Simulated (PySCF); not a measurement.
# What PBE and B3LYP cost for C6H14O6

C6H14O6 (SMILES OCC(O)C(O)C(O)C(O)CO) has 26 atoms, and is taken here as neutral and with spin multiplicity 1. An NMR calculation at the B3LYP/pcSseg-1 level (274 basis functions) took 1.9 min in PySCF, on 1 thread of an AMD EPYC 9R14 (Zen 4).

Neighbour distances: C–O 1.40 to 1.42 Å, C–C 1.53 to 1.54 Å, O–H 0.96 to 0.97 Å, C–H 1.09 to 1.10 Å. NMR calculations, computed with PySCF 2.14.0 (with in-house routines). Settings: pcSseg-1 (274 functions); density fitting. Each one ran with 1 thread of an AMD EPYC 9R14 (Zen 4).
- PBE: 3.2 min; mean C shielding 103.0 ppm, mean H shielding 28.32 ppm, HOMO–LUMO gap 5.51 eV
- B3LYP: 1.9 min; mean C shielding 103.5 ppm, mean H shielding 28.51 ppm, HOMO–LUMO gap 7.52 eV
- PBE0: 1.8 min; mean C shielding 111.0 ppm, mean H shielding 28.42 ppm, HOMO–LUMO gap 8.14 eV

No ratio to PBE is drawn for B3LYP or PBE0, because of possibly different loads on the hosts. A busy host probably lengthened the runs of PBE, B3LYP and PBE0.

Each time is the wall time of a single run on a host shared with other jobs, which makes it rough. The results hold for the settings shown, and need not be converged.
